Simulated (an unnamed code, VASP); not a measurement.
# The cost of calculations on Pt2HgN2

The system is a crystal of composition Pt2HgN2. A relaxation of cell and atoms at the r²SCAN+rVV10 level (10 atoms, 6×6×6 k mesh) needed 2.1 min in the unnamed code, on 4 threads of an Arm Neoverse V1.

Starting cell: 10 atoms, space group I4/mcm, edges of 6.771 Å, angles of 122.5°, 122.5° and 85.8°, 21.07 Å³ per atom. Relaxation of cell and atoms, computed with the unnamed code. Further output: fields on a grid. Settings: plane waves to 500 eV with PAW; a 6×6×6 k mesh; no spin polarisation. r²SCAN+rVV10 took 2.1 min on 4 threads of an Arm Neoverse V1. Result: relaxed volume 20.35 Å³/atom, no gap.

The cell is the same as at the start above. Single point with forces and stress, run with VASP 6.6.1. Settings: plane waves to 600 eV with PAW (Hg, N, Pt); a 6×6×6 k mesh; no spin polarisation; PBEsol. Result: gap 0.05 eV, pressure 0.1 GPa, largest force 0.024 eV/Å.

The r²SCAN+rVV10 run was launched with `dft run input.yaml --threads 4 --pin off --max-ram 4608MiB --backend cpu --events-out ev --progress --plain --runs-dir out`.

Times are wall-clock times, each measured once on a host shared with other jobs, which makes it rough. The unnamed code was a development build of December 2026, and later builds may differ in speed. Gaps are read on the k mesh, which can miss the band edges. The results hold for the settings shown, and need not be converged.
